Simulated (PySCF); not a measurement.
# Si2SF6 at 2 levels of theory: results, times and hardware

Si2SF6 has 9 atoms, and is taken here as neutral and with spin multiplicity 1. An NMR calculation at the PBE0/pcSseg-1 level (174 basis functions) needed 21 s in PySCF, on 1 thread of an Arm Neoverse V2. Every run below took under a minute.

Neighbour distances: Si–S 2.11 Å, Si–F 1.59 to 1.60 Å. NMR calculations, computed with PySCF 2.14.0 (with in-house routines). Settings: pcSseg-1 (174 functions); density fitting. Each one ran with 1 thread of an Arm Neoverse V2.

| Method | HOMO–LUMO gap (eV) | Wall time | Notes |
| --- | --- | --- | --- |
| PBE0 | 8.85 | 21 s | also field gradients and fields on a grid |
| ωB97X-D | 12.56 | 20 s |  |

No ratio is drawn from the two times, since the runs differ in settings.

Each time is the wall time of a single run on a shared host, where other jobs can slow it. Results belong to these settings; their convergence is not shown here.
